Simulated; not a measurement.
# C2H3AlBF at 11 levels of theory: results, times and hardware

C2H3AlBF (SMILES F[C]1=C[BH][AlH]1) has 8 atoms, and is taken here as neutral and with spin multiplicity 1. A run at the CCSD(T)/def2-TZVPP level (208 basis functions) needed 77 s, on 2 threads of an Arm Neoverse V1.

Neighbour distances include: Al–C 1.98 Å, Al–B 2.09 Å, C–F 1.33 Å, C–C 1.37 Å. Single points, run with an electronic-structure code. Each one ran with 2 threads of an Arm Neoverse V1.

| Method | Basis | Energy (hartree) | Correlation energy (hartree) | HOMO–LUMO gap (eV) | Dipole (D) | Wall time | Notes |
| --- | --- | --- | --- | --- | --- | --- | --- |
| BLYP-D4 | def2-TZVPP (208 functions) | −445.11763 | – | 3.04 | – | 2.7 s |  |
| revPBE-D4 | def2-TZVPP (208 functions) | −445.05548 | – | 3.02 | – | 2.5 s |  |
| B97M-V | def2-TZVPP (208 functions) | −445.07496 | – | 3.48 | – | 11 s |  |
| r²SCAN-D4 | def2-TZVPP (208 functions) | −445.01796 | – | 3.45 | 0.23 | 6.5 s | also forces |
| HSE06-D4 | def2-TZVPP (208 functions) | −444.79798 | – | 4.27 | – | 4.0 s |  |
| PBE0-D4 | def2-TZVPP (208 functions) | −444.81441 | – | 5.05 | – | 3.4 s |  |
| ωB97X-V | def2-TZVPP (208 functions) | −445.04745 | – | 9.42 | – | 10 s |  |
| PBE-QIDH | def2-TZVPP (208 functions) | −444.68618 | – | – | – | 6.5 s | 9 frozen orbitals |
| MP2 | def2-QZVPP (388 functions) | −444.32583 | −0.77256 | – | – | 24 s | 9 frozen orbitals |
| RPA@PBE | def2-TZVPP (208 functions) | −444.66200 | −1.18265 | – | – | 6.5 s | 9 frozen orbitals |
| CCSD(T) | def2-TZVPP (208 functions) | −444.31844 | −0.78069 | – | – | 77 s | 9 frozen orbitals |

At the same numerical settings on the same kind of machine, PBE-QIDH/def2-TZVPP took about 2.4 times as long as BLYP-D4/def2-TZVPP, RPA@PBE/def2-TZVPP about 2.4 times and CCSD(T)/def2-TZVPP about 28 times. No ratio to BLYP-D4/def2-TZVPP is drawn for r²SCAN-D4/def2-TZVPP or MP2/def2-QZVPP, since the runs differ in settings.

The CCSD(T)/def2-TZVPP run was launched with `dft run in.yaml --threads 2 --pin off --events-out ev --progress --plain --max-ram 4352MiB`.

Each time is the wall time of a single run on a shared host, where other jobs can slow it. The program was a development build of December 2026, and later builds may differ in speed. Unless noted, its times include a search for a lower state from other starts. The results hold for the settings shown, and need not be converged.
